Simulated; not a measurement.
# What PBE and r²SCAN cost for LiSn2

The system is a crystal of composition LiSn2. A run at the r²SCAN level (3 atoms, 12×12×14 k mesh) needed 28 s, on 1 thread of an AMD EPYC 9R45 (Zen 5). Every run below took under a minute.

Cell: 3 atoms, space group P6/mmm, edges of 5.234, 5.234 and 3.143 Å, angles of 90°, 90° and 120°, 24.86 Å³ per atom. Single points with forces, stress, bands on a path, DOS, Bader charges and populations, computed with an electronic-structure code. Settings: a 12×12×14 k mesh; no spin polarisation. Each run used 1 thread of an AMD EPYC 9R45 (Zen 5).
- LDA (plane waves to 420 eV with PAW; also fields on a grid): 17 s; no gap, pressure −3.1 GPa
- PBE (plane waves to 420 eV with PAW): 19 s; no gap, pressure 0.0 GPa
- r²SCAN (plane waves to 500 eV with PAW; also fields on a grid): 28 s; no gap, pressure −1.2 GPa

No ratio to PBE is drawn for r²SCAN, since the runs differ in settings.

The r²SCAN run was launched with `dft run input.yaml --threads 1 --pin off --max-ram 2560MiB --backend cpu --events-out ev --progress --plain --runs-dir out`.

Each time is the wall time of a single run on a shared host, where other jobs can slow it. The program was a development build of December 2026, and later builds may differ in speed. The results hold for the settings shown, and need not be converged.
